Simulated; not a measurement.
# The cost of calculations on C2H5NSi

C2H5NSi has 9 atoms, and is taken here as neutral and with spin multiplicity 1. A run at the CCSD(T)/def2-TZVPP level (205 basis functions) finished in 78 s, on 2 threads of an Arm Neoverse V2. Every run below took under five minutes.

Neighbour distances include: Si–C 1.71 Å, C–N 1.27 Å, C–C 1.46 Å, Si–H 1.48 Å. Single points, computed with an electronic-structure code. Settings: def2-TZVPP (205 functions). Each one ran with 2 threads of an Arm Neoverse V2.
- PBE-D4: 2.3 s; energy −423.13375 hartree
- r²SCAN-D4: 5.0 s; energy −423.34109 hartree
- B3LYP-D4: 2.9 s; energy −423.48464 hartree
- PBE0-D4: 3.2 s; energy −423.16568 hartree, HOMO–LUMO gap 4.61 eV
- ωB97M-V: 9.5 s; energy −423.36326 hartree
- CCSD(T) (8 frozen orbitals): 78 s; energy −422.71837 hartree, correlation energy −0.71334 hartree

On like hardware and at like settings, r²SCAN-D4 took about 2.2 times as long as PBE-D4, ωB97M-V about 4.1 times and CCSD(T) about 34 times.

The CCSD(T) run was launched with `dft run in.yaml --threads 2 --pin off --events-out ev --progress --plain --max-ram 4352MiB`.

Times are wall-clock times, each measured once on a host shared with other jobs, which makes it rough. The times of the program are those of a development build of December 2026. Unless noted, its times include a search for a lower state from other starts. The results hold for the settings shown, and need not be converged.
